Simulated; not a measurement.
The cost of calculations on Si2N2H6SClF

Si2N2H6SClF (SMILES N[SiH](F)S[SiH](N)Cl) has 13 atoms, and is taken here as neutral and with spin multiplicity 1. A run at the CCSD(T)/def2-TZVPP level (345 basis functions) took 32 s, on one NVIDIA H100 GPU and 2 threads of an AMD EPYC 7R13 (Zen 3).

Neighbour distances include: Si–Cl 2.07 Å, Si–S 2.12 to 2.13 Å, Si–F 1.60 Å, Si–N 1.69 Å. Single points, computed with an electronic-structure code. Hardware for each run: one NVIDIA H100 GPU and 2 threads of an AMD EPYC 7R13 (Zen 3).

Method     Basis                       Energy (hartree)  Correlation energy (hartree)  HOMO–LUMO gap (eV)  Dipole (D)  Wall time  Notes
PBE-D4     def2-TZVPP (345 functions)  −1649.86094       –                             5.78                3.18        11 s       also forces
r²SCAN-D4  def2-TZVPP (345 functions)  −1650.53686       –                             6.49                3.26        9.0 s      also forces
PBE0-D4    def2-TZVPP (345 functions)  −1649.99629       –                             8.07                –           12 s
ωB97M-V    def2-TZVPP (345 functions)  −1650.59464       –                             11.97               3.20        21 s       also forces
ωB97X-V    def2-TZVPP (345 functions)  −1650.45227       –                             12.49               –           13 s
B2PLYP     def2-TZVPP (345 functions)  −1650.10490       –                             –                   –           12 s       23 frozen orbitals
MP2        def2-QZVPP (631 functions)  −1648.58005       −1.38814                      –                   –           12 s       23 frozen orbitals
CCSD(T)    def2-TZVPP (345 functions)  −1648.52731       −1.38817                      –                   –           32 s       23 frozen orbitals

No ratio to PBE-D4/def2-TZVPP is drawn for the higher levels, because of different settings or a GPU on a shared host.

The CCSD(T)/def2-TZVPP run was launched with:
    dft run in.yaml --threads 2 --pin off --events-out ev --progress --plain --max-ram 32768MiB --backend cuda --devices 0, --max-vram 18GiB

Times are wall-clock times, each measured once on a shared host, where other jobs can slow it. Other jobs may have used the GPU too. The program was a development build of December 2026, and later builds may differ in speed. Unless noted, its times include a search for a lower state from other starts. Results belong to these settings; their convergence is not shown here.
